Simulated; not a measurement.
# CH5MoNO3: results and run times by method

CH5MoNO3 has 11 atoms, and is taken here as neutral and with spin multiplicity 1. A run at the r²SCAN-D4/def2-SVP level (126 basis functions) took 3.0 s, on 2 threads of an Arm Neoverse V2. Every run below took under ten seconds.

Neighbour distances include: Mo–O 1.65 to 1.73 Å, Mo–N 1.75 Å, C–O 1.39 Å, O–H 0.97 Å. No bond of normal length joins CH3MoNO2 and H2O, which come within 2.55 Å. Single points, run with an electronic-structure code. Each one ran with 2 threads of an Arm Neoverse V2.
- r²SCAN-D4 (def2-SVP, 126 functions; no search from other starts; core potential): 3.0 s; energy −389.35922 hartree, HOMO–LUMO gap 1.31 eV
- HF (STO-3G, 57 functions): 1.2 s; energy −4251.48581 hartree

No cost ratio is given, since the runs differ in settings.

The r²SCAN-D4/def2-SVP run was launched with `dft run input.yaml --threads 2 --pin off --max-ram 6090MiB --events-out events.jsonl --progress --plain --runs-dir runs`.

Times are wall-clock times, each measured once on a shared host, where other jobs can slow it. The program was a development build of December 2026, and later builds may differ in speed. Unless noted, its times include a search for a lower state from other starts. The results hold for the settings shown, and need not be converged.
